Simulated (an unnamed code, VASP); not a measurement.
# Ti14Al at 2 levels of theory: results, times and hardware

The system is a slab of composition Ti14Al. A relaxation of the atoms at the r²SCAN level (15 atoms, 9×9×1 k mesh) took 3.5 min in the unnamed code, on 4 threads of an AMD EPYC 7R43 (Zen 3).

Starting cell: 15 atoms, edges of 5.078, 5.078 and 21.301 Å, angles of 90°, 90° and 120°. Relaxation of the atoms, computed with the unnamed code. Further output: fields on a grid. Settings: plane waves to 500 eV with PAW (an earlier set); a 9×9×1 k mesh; no spin polarisation. r²SCAN took 3.5 min on 4 threads of an AMD EPYC 7R43 (Zen 3). Result: no gap.

Another structure of this composition, at the start: 15 atoms, edges of 5.085, 5.085 and 21.314 Å, angles of 90°, 90° and 120°. Relaxation of the atoms, computed with VASP 6.6.1. Settings: plane waves to 450 eV with PAW (Al, Ti_sv); a 6×6×1 k mesh; no spin polarisation; PBE with 1 MPI rank on an Intel Xeon. Result: no gap.

The r²SCAN run was launched with `dft run input.yaml --threads 4 --pin off --max-ram 10240MiB --backend cpu --events-out ev --progress --plain --runs-dir out`.

Each time is the wall time of a single run on a host shared with other jobs, which makes it rough. The unnamed code was a development build of December 2026, and later builds may differ in speed. Results belong to these settings; their convergence is not shown here.
